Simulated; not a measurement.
# SiNH3 at 12 levels of theory: results, times and hardware

SiNH3 has 5 atoms, and is taken here with a charge of +1 and with spin multiplicity 4, which need not be its ground state. A run at the CCSDT(Q)/cc-pVDZ level (47 basis functions) took 30 s, on 1 thread of an Arm Neoverse V1. Every run below took under a minute.

Neighbour distances: Si–N 1.75 Å, Si–H 1.50 Å, N–H 1.02 Å. Single points, computed with an electronic-structure code. Settings: cc-pVDZ (47 functions); unrestricted. Hardware for each run: 1 thread of an Arm Neoverse V1.

| Method | Energy (hartree) | Correlation energy (hartree) | Wall time | Notes |
| --- | --- | --- | --- | --- |
| PBE | −345.31739 | – | 2.3 s |  |
| r²SCAN | −345.48493 | – | 6.0 s | also forces |
| HF | −344.71090 | – | 0.48 s |  |
| B3LYP | −345.55773 | – | 2.7 s |  |
| HSE06 | −345.34214 | – | 3.1 s |  |
| r²SCAN0 | −345.47590 | – | 5.5 s |  |
| B2PLYP | −345.35362 | – | 3.3 s | 6 frozen orbitals |
| MP2 | −345.46367 | −0.18282 | 0.42 s | no frozen orbitals; scalar-relativistic |
| RPA@PBE | −345.05549 | −0.38629 | 3.6 s | 6 frozen orbitals |
| BCCD | −344.92385 | −0.21295 | 2.1 s | 6 frozen orbitals |
| CCSD(T) | −344.92902 | −0.21813 | 4.5 s | 6 frozen orbitals; also forces |
| CCSDT(Q) | −344.93049 | −0.21959 | 30 s | 6 frozen orbitals |

No ratio to PBE is drawn for the higher levels, because of different settings or searches for a lower state. CCSDT(Q) lies 1.47 millihartree below CCSD(T).

The CCSDT(Q) run was launched with `dft run in.yaml --threads 1 --pin off --events-out ev --progress --plain --max-ram 2393MiB`.

Times are wall-clock times, each measured once on a shared host, where other jobs can slow it. The times of the program are those of a development build of December 2026. Unless noted, its times include a search for a lower state from other starts. The results hold for the settings shown, and need not be converged.
